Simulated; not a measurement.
# Timings for C14H11N: PBE, MP2 and more

C14H11N (SMILES Cc1ccc(-c2ccc(C#N)cc2)cc1) has 26 atoms, and is taken here as neutral and with spin multiplicity 1. A run at the MP2/def2-SVP level (265 basis functions) took 6.5 s, on 4 threads of an AMD EPYC 9R45 (Zen 5), building on an earlier run. Every run below took under a minute.

Neighbour distances: C–N 1.17 Å, C–C 1.40 to 1.51 Å, C–H 1.10 to 1.11 Å. Single points, computed with an electronic-structure code. Settings: no search from other starts. Hardware for each run: 4 threads of an AMD EPYC 9R45 (Zen 5).

| Method | Basis | Energy (hartree) | Correlation energy (hartree) | HOMO–LUMO gap (eV) | Dipole (D) | Wall time | Notes |
| --- | --- | --- | --- | --- | --- | --- | --- |
| PBE-D4 | def2-SVP (265 functions) | −593.71380 | – | 3.28 | – | 2.0 s | started from an earlier run |
| r²SCAN-D4 | def2-TZVP (531 functions) | −594.73656 | – | 3.47 | 6.31 | 9.5 s | started from an earlier run; also forces |
| HF | 6-31G (157 functions) | −590.79469 | – | 10.05 | – | 1.2 s |  |
| B3LYP-D4 | 6-31G (157 functions) | −594.77455 | – | 4.67 | – | 2.0 s |  |
| PBE0-D4 | def2-SVP (265 functions) | −593.76029 | – | 4.91 | – | 3.8 s | started from an earlier run |
| PBE-QIDH | def2-SVP (265 functions) | −593.47946 | – | – | – | 38 s | 15 frozen orbitals; unrestricted; also forces |
| MP2 | def2-SVP (265 functions) | −592.55589 | −1.98043 | – | – | 6.5 s | 15 frozen orbitals; started from an earlier run |

On like hardware and at like settings, B3LYP-D4/6-31G took about 1.6 times as long as HF/6-31G. No ratio to HF/6-31G is drawn for PBE0-D4/def2-SVP, PBE-QIDH/def2-SVP or MP2/def2-SVP, since the runs differ in settings.

The MP2/def2-SVP run was launched with `dft run in.yaml --threads 4 --pin off --events-out ev --progress --plain --max-ram 6963MiB`.

Times are wall-clock times, each measured once on a host shared with other jobs, which makes it rough. The times of the program are those of a development build of December 2026. Results belong to these settings; their convergence is not shown here.
